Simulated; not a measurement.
# What PBE and PBE0 cost for Ga7P7H20

Ga7P7H20 has 34 atoms, and is taken here with a charge of +1 and with spin multiplicity 2. A run at the PBE0-D4/def2-TZVP level (715 basis functions) needed 29 s, on one NVIDIA H100 GPU and 2 threads of an AMD EPYC 7R13 (Zen 3). Every run below took under a minute.

Neighbour distances: Ga–P 2.36 to 2.47 Å, Ga–H 1.57 to 1.58 Å, P–H 1.43 Å. Single points, computed with an electronic-structure code. Settings: def2-TZVP (715 functions); unrestricted; no search from other starts; density fitting. Each run used one NVIDIA H100 GPU and 2 threads of an AMD EPYC 7R13 (Zen 3).
- PBE-D4 (started from an earlier run): 24 s; energy −15872.45216 hartree
- PBE0-D4: 29 s; energy −15872.94340 hartree

No ratio is drawn from the two times, since the runs differ in settings.

The PBE0-D4 run was launched with `dft run in.yaml --threads 2 --pin off --events-out ev --progress --plain --max-ram 32768MiB --backend cuda --devices 0, --max-vram 18GiB`.

Each time is the wall time of a single run on a host shared with other jobs, which makes it rough. Other jobs may have used the GPU too. The times of the program are those of a development build of December 2026. The results hold for the settings shown, and need not be converged.
